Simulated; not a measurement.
# The cost of calculations on NaCuI2

The system is a crystal of composition NaCuI2. A relaxation of cell and atoms at the r²SCAN+rVV10 level (4 atoms, 6×6×6 k mesh) finished in 85 s, on 2 threads of an AMD EPYC 7R13 (Zen 3). Every run below took under ten minutes.

Starting cell: 4 atoms, space group R3m, edges of 8.313 Å, angles of 30.5°, 32.78 Å³ per atom. Relaxation of cell and atoms, run with an electronic-structure code. Settings: plane waves to 500 eV with PAW; a 6×6×6 k mesh; no spin polarisation. r²SCAN+rVV10 took 85 s on 2 threads of an AMD EPYC 7R13 (Zen 3). Result: relaxed volume 33.18 Å³/atom, gap 1.75 eV.

Starting cell: 16 atoms, space group P1, edges of 16.664, 16.807 and 8.370 Å, angles of 29.8°, 29.8° and 30.3°, 32.36 Å³ per atom. Relaxation of cell and atoms, computed with an electronic-structure code. Settings: plane waves to 420 eV with PAW; a 2×2×6 k mesh; no spin polarisation. PBEsol took 5.6 min on one NVIDIA H100 GPU and 2 threads of an AMD EPYC 7R13 (Zen 3). Result: relaxed volume 29.63 Å³/atom, gap 1.37 eV.

The r²SCAN+rVV10 run was launched with `dft run input.yaml --threads 2 --pin off --max-ram 20275MiB --backend cpu --events-out ev --progress --plain --runs-dir out`.

Each time is the wall time of a single run on a shared host, where other jobs can slow it. Other jobs may have used the GPU too. The program was a development build of December 2026, and later builds may differ in speed. Gaps are read on the k mesh, which can miss the band edges. The results hold for the settings shown, and need not be converged.
